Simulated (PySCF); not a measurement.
# NdF2: results and run times by method

NdF2 has 3 atoms, and is taken here as neutral and with spin multiplicity 1. A run at the TPSS level (59 basis functions) took 1.7 s in PySCF, on 2 threads of an Arm Neoverse V2, building on an earlier run. Every run below took under ten seconds.

Neighbour distances: Nd–F 2.15 Å. Single points with forces, run with PySCF 2.14.0. Settings: Nd lcecp-0-SVP with ECP50, F def2-SVP (59 functions); density fitting; 4 f electrons in the core, outside the multiplicity; started from an earlier run. Each run used 2 threads of an Arm Neoverse V2.

| Method | Energy (hartree) | HOMO–LUMO gap (eV) | Dipole (D) | Wall time |
| --- | --- | --- | --- | --- |
| TPSS | −227.46127 | 4.32 | 6.16 | 1.7 s |
| HF | −226.25298 | 12.80 | 7.41 | 0.70 s |

No cost ratio is given, because of a start from an earlier run.

The TPSS run was launched with `OMP_NUM_THREADS=2 python run.py`.

Times are wall-clock times, each measured once on a shared host, where other jobs can slow it. The results hold for the settings shown, and need not be converged.
